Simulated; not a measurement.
# The cost of calculations on Cd16Si16P31H

The system is a supercell of composition Cd16Si16P31H with a charge of +1 per cell. A run at the HSE06 level (64 atoms, 1×1×1 shifted k mesh) took 37 s, on one NVIDIA GB200 GPU and 8 threads of an Arm Neoverse V2. Every run below took under five minutes.

Cell: 64 atoms, edges of 11.289, 11.289 and 10.501 Å, angles of 90°, 20.91 Å³ per atom. Single points with forces, populations and analysis of states, computed with an electronic-structure code. Settings: plane waves to 420 eV with PAW; a 1×1×1 shifted k mesh; spin-polarised; symmetry off.

| Method | Gap (eV) | Largest force (eV/Å) | Net moment (μB) | Wall time | Hardware |
| --- | --- | --- | --- | --- | --- |
| LDA | 0.30 | 0.096 | 1.00 | 8.1 s | 1 × NVIDIA H100 + 2 threads, AMD EPYC 7R13 (Zen 3) |
| PBE | 0.50 | 0.162 | 1.00 | 8.4 s | 1 × NVIDIA H100 + 2 threads, AMD EPYC 7R13 (Zen 3) |
| HSE06 | – | 0.292 | – | 37 s | 1 × NVIDIA GB200 + 8 threads, Arm Neoverse V2 |
| PBE0 | – | 0.298 | – | 2.0 min | 1 × NVIDIA H100 + 2 threads, AMD EPYC 7R13 (Zen 3) |

No ratio to PBE is drawn for HSE06 or PBE0, because of different hardware or searches for a lower state. At one k point in this cell, the results of HSE06 and PBE0 may be off.

The HSE06 run was launched with `dft run in.yaml --threads 8 --pin off --max-ram 118750MiB --runs-dir r --events-out ev --progress --plain --backend cuda --devices 0, --max-vram 170GiB`.

Times are wall-clock times, each measured once on a shared host, where other jobs can slow it. Other jobs may have used the GPU too. The program was a development build of December 2026, and later builds may differ in speed. With spin, its times can include a search for a lower state. Gaps lie between the cell's highest filled and lowest empty level on the k mesh. The results hold for the settings shown, and need not be converged.
